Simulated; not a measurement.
What PBE and RPA@PBE cost for MoNH3

MoNH3 has 5 atoms, and is taken here with a charge of +1 and with spin multiplicity 2. A run at the RPA@PBE/def2-SVP level (60 basis functions) needed 73 s, on 1 thread of an AMD EPYC 7R13 (Zen 3). Every run below took under ten minutes.

Neighbour distances: Mo–N 2.13 Å, N–H 1.02 Å. Single points, computed with an electronic-structure code. Settings: def2-SVP (60 functions); unrestricted; core potential. Hardware for each run: 1 thread of an AMD EPYC 7R13 (Zen 3).

Method   Energy (hartree)  Correlation energy (hartree)  Wall time  Notes
PBE      −124.28516        –                             66 s
r²SCAN   −124.34282        –                             3.0 min
HF       −123.41867        –                             11 s
B3LYP    −124.36737        –                             2.0 min
PBE0     −124.26792        –                             71 s
ωB97M-V  −124.21584        –                             5.8 min
B2PLYP   −124.09537        –                             2.0 min    5 frozen orbitals
RPA@PBE  −123.84015        −0.44911                      73 s       5 frozen orbitals

No ratio to PBE is drawn for the higher levels, because of searches for a lower state. ⟨S²⟩ of the unrestricted determinant reaches 2.76, against 0.75 for a pure spin state.

The RPA@PBE run was launched with:
    dft run in.yaml --threads 1 --pin off --events-out ev --progress --plain --max-ram 4096MiB --backend cpu

Times are wall-clock times, each measured once on a host shared with other jobs, which makes it rough. The program was a development build of December 2026, and later builds may differ in speed. Unless noted, its times include a search for a lower state from other starts. Results belong to these settings; their convergence is not shown here.
